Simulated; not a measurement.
Timings for C2H4OSi: PBE, CCSD(T) and more

C2H4OSi (SMILES OC#C[SiH3]) has 8 atoms, and is taken here as neutral and with spin multiplicity 1. A run at the CCSD(T)/cc-pVDZ level (80 basis functions) finished in 12 s, on 1 thread of an Arm Neoverse V1. Every run below took under five minutes.

Neighbour distances include: Si–C 1.81 Å, C–O 1.30 Å, C–C 1.21 Å, Si–H 1.49 Å. Single points, computed with an electronic-structure code. Settings: cc-pVDZ (80 functions). Hardware for each run: 1 thread of an Arm Neoverse V1.

Method    Energy (hartree)  Correlation energy (hartree)  HOMO–LUMO gap (eV)  Wall time  Notes
BLYP      −443.20113        –                             5.23                4.8 s
PBE       −442.91881        –                             5.37                4.8 s
r²SCAN    −443.14193        –                             6.02                10 s
HF        −441.79318        –                             14.03               1.9 s
B3LYP     −443.27607        –                             7.08                6.0 s
PBE0      −442.95586        –                             7.64                6.3 s
ωB97M-V   −443.17364        –                             11.73               63 s
PBE-QIDH  −442.80283        –                             –                   8.7 s      8 frozen orbitals
MP2       −442.32750        −0.53432                      –                   2.3 s      8 frozen orbitals
RPA@PBE   −442.61696        −0.86150                      –                   8.7 s      8 frozen orbitals
CCSD(T)   −442.38113        −0.58796                      –                   12 s       8 frozen orbitals

With matching settings and hardware, PBE-QIDH took about 1.8 times as long as PBE, MP2 about 0.48 times and RPA@PBE about 1.8 times. A ratio under one can come from fewer iterations or a quieter host. No ratio to PBE is drawn for CCSD(T), since the runs differ in settings. MP2 gives 91 % of the correlation energy of CCSD(T).

The CCSD(T) run was launched with:
    dft run molecule.yaml --threads 1 --pin off --max-ram 2610MiB --events-out events.jsonl --progress --plain --runs-dir runs

Each time is the wall time of a single run on a host shared with other jobs, which makes it rough. The program was a development build of December 2026, and later builds may differ in speed. Unless noted, its times include a search for a lower state from other starts. The results hold for the settings shown, and need not be converged.
